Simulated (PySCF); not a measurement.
# How long does CCSD(T) take for Si2NH9?

Si2NH9 has 12 atoms, and is taken here as neutral and with spin multiplicity 1. A run at the CCSD(T)/def2-TZVP level (159 basis functions) needed 2.9 min in PySCF, on 2 threads of an Intel Xeon Platinum 8259CL (Cascade Lake). Every run below took under five minutes.

Neighbour distances: Si–N 1.77 to 1.90 Å, Si–H 1.48 to 1.52 Å, N–H 1.02 to 1.19 Å. No bond of normal length joins Si2NH8 and H, which come within 1.18 Å. The geometry comes from a search for a transition state. Single points, computed with PySCF 2.14.0. Settings: density fitting. Hardware for each run: 2 threads of an Intel Xeon Platinum 8259CL (Cascade Lake).

| Method | Basis | Energy (hartree) | Correlation energy (hartree) | HOMO–LUMO gap (eV) | Dipole (D) | Wall time | Notes |
| --- | --- | --- | --- | --- | --- | --- | --- |
| PBE-D4 | def2-TZVPP (241 functions) | −638.74070 | – | 4.23 | 2.83 | 19 s |  |
| SVWN5 | def2-TZVPP (241 functions) | −636.27980 | – | 4.05 | 2.77 | 14 s |  |
| r²SCAN-D4 | def2-TZVPP (241 functions) | −639.03225 | – | 4.87 | 2.93 | 31 s |  |
| B3LYP-D4 | def2-TZVPP (241 functions) | −639.18728 | – | 5.80 | 2.96 | 16 s |  |
| PBE0-D4 | def2-TZVPP (241 functions) | −638.80676 | – | 6.16 | 2.96 | 16 s |  |
| ωB97M-V | def2-TZVPP (241 functions) | −639.02159 | – | 9.92 | 3.05 | 94 s |  |
| B2PLYP | def2-TZVPP (241 functions) | −638.81863 | – | – | – | 16 s | 11 frozen orbitals |
| MP2 | def2-TZVPP (241 functions) | −638.03417 | −0.52513 | – | – | 5.1 s | 11 frozen orbitals |
| CCSD(T) | def2-TZVP (159 functions) | −638.07948 | −0.57352 | – | – | 2.9 min | 11 frozen orbitals |

On like hardware and at like settings, ωB97M-V/def2-TZVPP took about 5.0 times as long as PBE-D4/def2-TZVPP, B2PLYP/def2-TZVPP about 0.84 times and MP2/def2-TZVPP about 0.27 times. A ratio under one can come from fewer iterations or a quieter host. No ratio to PBE-D4/def2-TZVPP is drawn for CCSD(T)/def2-TZVP, since the runs differ in settings.

The CCSD(T)/def2-TZVP run was launched with `python input.py`.

Each time is the wall time of a single run on a host shared with other jobs, which makes it rough. Results belong to these settings; their convergence is not shown here.
